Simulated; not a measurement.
# What PBE and r²SCAN cost for In3GaN4

The system is a periodic cell of composition In3GaN4. A relaxation of cell and atoms at the r²SCAN level (16 atoms, 4×4×4 k mesh) finished in 71 s, on 8 threads of an Intel Xeon Platinum 8488C (Sapphire Rapids). Every run below took under five minutes.

Starting cell: 16 atoms, space group P1, edges of 5.952, 5.952 and 6.873 Å, angles of 90°, 106.8° and 99.6°, 14.35 Å³ per atom. Relaxations of cell and atoms, run with an electronic-structure code. Settings: a 4×4×4 k mesh; no spin polarisation.
- LDA (plane waves to 420 eV with PAW (an earlier set)): 24 s on 8 threads of an Intel Xeon 6975P-C (Granite Rapids); relaxed volume 13.96 Å³/atom, gap 0.05 eV
- PBE (plane waves to 420 eV with PAW (an earlier set)): 26 s on 8 threads of an Intel Xeon 6975P-C (Granite Rapids); relaxed volume 14.89 Å³/atom, no gap
- r²SCAN (plane waves to 500 eV with PAW (an earlier set)): 71 s on 8 threads of an Intel Xeon Platinum 8488C (Sapphire Rapids); relaxed volume 14.44 Å³/atom, gap 0.23 eV

No ratio to PBE is drawn for r²SCAN, since the runs differ in hardware and settings.

The r²SCAN run was launched with `dft run input.yaml --threads 8 --pin off --max-ram 22528MiB --backend cpu --events-out ev --progress --plain --runs-dir out`.

Times are wall-clock times, each measured once on a host shared with other jobs, which makes it rough. The times of the program are those of a development build of December 2026. Gaps are read on the k mesh, which can miss the band edges. Results belong to these settings; their convergence is not shown here.
